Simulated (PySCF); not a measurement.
# CsICl: results and run times by method

CsICl has 3 atoms, and is taken here with a charge of +1 and with spin multiplicity 1. A run at the HSE06/def2-TZVP level (116 basis functions) took 5.3 s in PySCF, on 1 thread of an Intel Xeon Platinum 8581C (Emerald Rapids). Every run below took under ten seconds.

Neighbour distances: Cs–I 4.71 Å, Cs–Cl 3.49 Å, I–Cl 2.38 Å. Single points, computed with PySCF 2.14.0 (with in-house routines). Settings: def2-TZVP (116 functions); density fitting; core potential. Each one ran with 1 thread of an Intel Xeon Platinum 8581C (Emerald Rapids).
- r²SCAN-D3(BJ): 5.8 s; energy −778.01975 hartree, HOMO–LUMO gap 2.28 eV
- HF: 0.84 s; energy −775.89899 hartree, HOMO–LUMO gap 10.24 eV
- CAM-B3LYP-D3(BJ): 2.7 s; energy −777.91304 hartree, HOMO–LUMO gap 6.43 eV
- HSE06: 5.3 s; energy −777.80028 hartree, HOMO–LUMO gap 3.23 eV
- PBE0-D3(BJ): 2.3 s; energy −777.78719 hartree, HOMO–LUMO gap 4.03 eV

No ratio to r²SCAN-D3(BJ) is drawn for CAM-B3LYP-D3(BJ), HSE06 or PBE0-D3(BJ), since the runs differ in settings.

Each time is the wall time of a single run on a host shared with other jobs, which makes it rough. Results belong to these settings; their convergence is not shown here.
